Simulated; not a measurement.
Timings for C2H5NSi: PBE, CCSD(T) and more

C2H5NSi has 9 atoms, and is taken here as neutral and with spin multiplicity 1. A run at the CCSD(T)/def2-TZVPP level (205 basis functions) needed 69 s, on 2 threads of an Arm Neoverse V2. Every run below took under five minutes.

Neighbour distances include: Si–N 1.71 Å, Si–C 1.88 Å, C–C 1.33 Å, N–H 1.01 Å. Single points, computed with an electronic-structure code. Settings: def2-TZVPP (205 functions). Hardware for each run: 2 threads of an Arm Neoverse V2.

Method     Energy (hartree)  Correlation energy (hartree)  HOMO–LUMO gap (eV)  Wall time  Notes
PBE-D4     −423.18389        –                             –                   1.9 s
r²SCAN-D4  −423.39165        –                             –                   3.6 s
B3LYP-D4   −423.53953        –                             –                   2.3 s
PBE0-D4    −423.21988        –                             4.69                2.8 s
ωB97M-V    −423.42398        –                             –                   8.5 s
CCSD(T)    −422.77390        −0.70559                      –                   69 s       8 frozen orbitals

On like hardware and at like settings, r²SCAN-D4 took about 1.9 times as long as PBE-D4, ωB97M-V about 4.4 times and CCSD(T) about 35 times.

The CCSD(T) run was launched with:
    dft run in.yaml --threads 2 --pin off --events-out ev --progress --plain --max-ram 4352MiB

Each time is the wall time of a single run on a host shared with other jobs, which makes it rough. The program was a development build of December 2026, and later builds may differ in speed. Unless noted, its times include a search for a lower state from other starts. The results hold for the settings shown, and need not be converged.
